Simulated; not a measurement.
# How long does r²SCAN take for SnGeH2O?

SnGeH2O has 5 atoms, and is taken here with a charge of +1 and with spin multiplicity 2. A run at the r²SCAN-D4/def2-SVP level (82 basis functions) needed 4.5 s, on 1 thread of an Intel Xeon at 2.7 GHz.

Neighbour distances: Sn–O 2.18 Å, Ge–O 1.70 Å, Ge–H 1.87 Å. No bond of normal length joins SnGeHO and H, which come within 2.25 Å. Single points, computed with an electronic-structure code. Settings: unrestricted. Each one ran with 1 thread of an Intel Xeon at 2.7 GHz.

| Method | Basis | Energy (hartree) | Wall time | Notes |
| --- | --- | --- | --- | --- |
| r²SCAN-D4 | def2-SVP (82 functions) | −2367.09490 | 4.5 s | no search from other starts; core potential |
| HF | STO-3G (52 functions) | −8089.72954 | 22 s |  |

No ratio is drawn from the two times, since the runs differ in settings. ⟨S²⟩ of the unrestricted determinant reaches 1.64, against 0.75 for a pure spin state.

The r²SCAN-D4/def2-SVP run was launched with `dft run input.yaml --threads 1 --pin off --max-ram 2610MiB --events-out events.jsonl --progress --plain --runs-dir runs`.

Each time is the wall time of a single run on a host shared with other jobs, which makes it rough. The times of the program are those of a development build of December 2026. Unless noted, its times include a search for a lower state from other starts. The results hold for the settings shown, and need not be converged.
